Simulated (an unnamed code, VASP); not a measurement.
# The cost of calculations on CaLa7Ga8O24

The system is a supercell of composition CaLa7Ga8O24 with a charge of −1 per cell. A run at the HSE06 level (40 atoms, 1×1×1 shifted k mesh) finished in 18 s in the unnamed code, on one NVIDIA GB300 GPU and 8 threads of an Arm Neoverse V2.

Cell: 40 atoms, edges of 7.729 Å, angles of 90°, 11.54 Å³ per atom. Single points with forces, populations and analysis of states, computed with the unnamed code. Settings: a 1×1×1 shifted k mesh; no spin polarisation; symmetry off. Each one ran with one NVIDIA GB300 GPU and 8 threads of an Arm Neoverse V2.
- r²SCAN (plane waves to 500 eV with PAW): 3.3 s; gap 5.48 eV, largest force 0.191 eV/Å
- HSE06 (plane waves to 420 eV with PAW): 18 s; gap 6.66 eV, largest force 0.108 eV/Å

No ratio is drawn from the two times, since the runs differ in settings.

The cell is the same as above. Single points with forces and stress, run with VASP 6.6.1. Settings: a 1×1×1 shifted k mesh; no spin polarisation; symmetry off. Each one ran with 1 MPI rank on an AMD EPYC (Zen 5).
- PBEsol (plane waves to 520 eV with PAW (Ca_sv, Ga_d, La, O)): largest force 0.037 eV/Å
- r²SCAN (plane waves to 580 eV with PAW (Ca_sv, Ga_d, La, O); also fields on a grid): largest force 0.132 eV/Å
- HSE06 (plane waves to 520 eV with PAW (Ca_sv, Ga_d, La, O); PRECFOCK = Fast): largest force 0.110 eV/Å

Starting cell: 40 atoms, edges of 7.729 Å, angles of 90°, 11.54 Å³ per atom. Its atoms' positions may differ from those above. Relaxation of the atoms, computed with the unnamed code. Further output: populations and analysis of states. Settings: plane waves to 420 eV with PAW; a 1×1×1 shifted k mesh; no spin polarisation; symmetry off. HSE06 took 23 s on one NVIDIA GB200 GPU and 8 threads of an Arm Neoverse V2. Result: gap 6.68 eV.

The HSE06 (unnamed code, single point) run was launched with `dft run in.yaml --threads 8 --pin off --max-ram 118750MiB --runs-dir r --events-out ev --progress --plain --backend cuda --devices 0,`.

Each time is the wall time of a single run on a host shared with other jobs, which makes it rough. Other jobs may have used the GPU too. The times of the unnamed code are those of a development build of December 2026. Gaps lie between the cell's highest filled and lowest empty level on the k mesh. The 1×1×1 mesh is coarse, and a denser one would cost more. Results belong to these settings; their convergence is not shown here.
